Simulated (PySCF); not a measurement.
Timings for C5H9BO2: BP86 and PBE0

C5H9BO2 (SMILES CCC#CB(O)OC) has 17 atoms, and is taken here as neutral and with spin multiplicity 1. An NMR calculation at the PBE0/pcSseg-1 level (181 basis functions) needed 22 s in PySCF, on 1 thread of an Arm Neoverse V1. Every run below took under a minute.

Neighbour distances include: C–O 1.41 Å, B–O 1.35 to 1.37 Å, C–C 1.20 to 1.53 Å, B–C 1.53 Å. NMR calculations, run with PySCF 2.14.0 (with in-house routines). Settings: pcSseg-1 (181 functions); density fitting; continuum solvent, acetone. Each run used 1 thread of an Arm Neoverse V1.

Method  Mean C shielding (ppm)  Mean H shielding (ppm)  HOMO–LUMO gap (eV)  Wall time
BP86    126.1                   28.75                   5.46                18 s
PBE0    130.5                   28.79                   7.62                22 s

At the same numerical settings on the same kind of machine, PBE0 took about 1.2 times as long as BP86.

Times are wall-clock times, each measured once on a shared host, where other jobs can slow it. The results hold for the settings shown, and need not be converged.
